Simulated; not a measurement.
# What PBE and CCSDT(Q) cost for CHAlO

CHAlO has 4 atoms, and is taken here with a charge of +1 and with spin multiplicity 2. A run at the CCSDT(Q)/cc-pVDZ level (51 basis functions) took 89 s, on 1 thread of an Arm Neoverse V2.

Neighbour distances: Al–O 1.65 Å, Al–C 1.94 Å, O–H 0.95 Å. Single points, computed with an electronic-structure code. Settings: cc-pVDZ (51 functions). Hardware for each run: 1 thread of an Arm Neoverse V2.

| Method | Energy (hartree) | Correlation energy (hartree) | Wall time | Notes |
| --- | --- | --- | --- | --- |
| LDA | −353.90821 | – | 3.4 s | unrestricted |
| PBE | −355.61902 | – | 7.5 s | unrestricted |
| r²SCAN | −355.80641 | – | 19 s | unrestricted |
| HF | −354.84127 | – | 1.4 s | unrestricted |
| B3LYP | −355.90988 | – | 5.5 s | unrestricted |
| PBE0 | −355.64516 | – | 5.5 s | unrestricted |
| ωB97M-V | −355.84168 | – | 25 s | unrestricted |
| B2PLYP | −355.67225 | – | 6.5 s | 7 frozen orbitals; unrestricted |
| MP2 | −355.12236 | −0.30225 | 1.3 s | 7 frozen orbitals; restricted open-shell |
| RPA@PBE | −355.30916 | −0.50067 | 10 s | 7 frozen orbitals; unrestricted |
| MRCISD+Q(9,9) | −355.16344 | – | 54 s | frozen core; restricted open-shell |
| CCSD(T) | −355.16344 | −0.34333 | 4.1 s | 7 frozen orbitals; restricted open-shell |
| CCSDT(Q) | −355.16586 | −0.34574 | 89 s | 7 frozen orbitals; restricted open-shell |

No ratio to PBE is drawn for the higher levels, because of different settings or searches for a lower state. ⟨S²⟩ of the unrestricted determinant reaches 1.51, against 0.75 for a pure spin state. CCSDT(Q) lies 2.42 millihartree below CCSD(T).

The CCSDT(Q) run was launched with `dft run in.yaml --threads 1 --pin off --events-out ev --progress --plain --max-ram 2393MiB`.

Each time is the wall time of a single run on a host shared with other jobs, which makes it rough. The times of the program are those of a development build of December 2026. Unless noted, its times include a search for a lower state from other starts. Results belong to these settings; their convergence is not shown here.
